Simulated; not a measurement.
# How long does r²SCAN take for Na4SrSi3O9?

The system is a periodic cell of composition Na4SrSi3O9. A run at the r²SCAN level (17 atoms, 4×4×4 k mesh) needed 2.1 min, on 1 thread of an Arm Neoverse V2.

Cell: 17 atoms, space group P1, edges of 6.685, 6.707 and 6.707 Å, angles of 109.5°, 109.4° and 109.4°, 13.63 Å³ per atom. Single points with forces, stress, populations and field gradients, run with an electronic-structure code. Settings: a 4×4×4 k mesh; no spin polarisation. Each one ran with 1 thread of an Arm Neoverse V2.
- PBE (plane waves to 420 eV with PAW): 65 s; gap 4.07 eV, pressure 1.3 GPa, largest force 1.115 eV/Å
- r²SCAN (plane waves to 500 eV with PAW): 2.1 min; gap 4.70 eV, pressure −2.5 GPa, largest force 1.119 eV/Å

No ratio is drawn from the two times, since the runs differ in settings. The forces show that the atoms are well away from equilibrium.

The r²SCAN run was launched with `dft run input.yaml --threads 1 --pin off --max-ram 2560MiB --backend cpu --events-out ev --progress --plain --runs-dir out`.

Each time is the wall time of a single run on a shared host, where other jobs can slow it. The times of the program are those of a development build of December 2026. Gaps are read on the k mesh, which can miss the band edges. Results belong to these settings; their convergence is not shown here.
